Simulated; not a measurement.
Timings for TaBiO4: PBE and r²SCAN

The system is a crystal of composition TaBiO4. A run at the r²SCAN level (12 atoms, 8×8×6 k mesh) took 8.7 min, on 1 thread of an Intel Xeon Platinum 8375C (Ice Lake). Every run below took under ten minutes.

Cell: 12 atoms, space group Cmcm, edges of 8.044, 8.044 and 5.697 Å, angles of 90°, 90° and 151.6°, 14.59 Å³ per atom. Single points, run with an electronic-structure code. Settings: an 8×8×6 k mesh; no spin polarisation. Hardware for each run: 1 thread of an Intel Xeon Platinum 8375C (Ice Lake).

Method  Basis        Gap (eV)  Pressure (GPa)  Largest force (eV/Å)  Wall time  Notes
PBE     PAW, 420 eV  2.30      –               –                     80 s       started from an earlier run; also analysis of states
r²SCAN  PAW, 500 eV  2.67      −4.9            0.239                 8.7 min    also forces, stress, bands on a path, DOS, populations and fields on a grid

No ratio is drawn from the two times, since the runs differ in settings.

The r²SCAN run was launched with:
    dft run input.yaml --threads 1 --pin off --max-ram 2560MiB --backend cpu --events-out ev --progress --plain --runs-dir out

Times are wall-clock times, each measured once on a shared host, where other jobs can slow it. The program was a development build of December 2026, and later builds may differ in speed. Gaps are read on the k mesh, which can miss the band edges. The results hold for the settings shown, and need not be converged.
